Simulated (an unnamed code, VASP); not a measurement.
# Timings for LiAlTe2: PBE and more

The system is a crystal of composition LiAlTe2.

Cell: 4 atoms, space group P3m1, edges of 4.481, 4.481 and 7.096 Å, angles of 90°, 90° and 120°, 30.85 Å³ per atom. Single points with forces and stress, computed with the unnamed code. Settings: no spin polarisation.

| Method | Basis | k mesh | Gap (eV) | Pressure (GPa) | Largest force (eV/Å) | Wall time | Hardware | Notes |
| --- | --- | --- | --- | --- | --- | --- | --- | --- |
| PBE | PAW, 420 eV | 9×9×6 | none | −2.2 | 1.846 | 8.6 s | 1 thread, Intel Xeon 6975P-C (Granite Rapids) | also populations |
| PBEsol | PAW, 420 eV | 9×9×4 | none | −3.5 | 1.828 | 36 s | 1 thread, Arm Neoverse V1 | also Bader charges and fields on a grid |
| r²SCAN | PAW, 500 eV | 9×9×4 | none | −3.0 | 2.183 | 63 s | 1 thread, Arm Neoverse V1 | also Bader charges and fields on a grid |

No ratio to PBE is drawn for r²SCAN, since the runs differ in hardware and settings. The forces show that the atoms are well away from equilibrium.

Another cell: 4 atoms, space group P3m1, edges of 4.434, 4.434 and 7.253 Å, angles of 90°, 90° and 120°, 30.87 Å³ per atom. Single point with forces and stress, computed with VASP 6.6.1. Settings: plane waves to 650 eV with PAW (Al, Li_sv, Te); a 6×6×2 k mesh; no spin polarisation. HSE06 result: gap 0.79 eV, pressure −1.3 GPa, largest force 0.052 eV/Å.

HSE06 includes a first step with PBE.

Each step of the HSE06 run was launched with `mpirun -np 1 vasp_std > vasp.out`.

Times are wall-clock times, each measured once on a host shared with other jobs, which makes it rough. The unnamed code was a development build of December 2026, and later builds may differ in speed. Gaps are read on the k mesh, which can miss the band edges. Results belong to these settings; their convergence is not shown here.
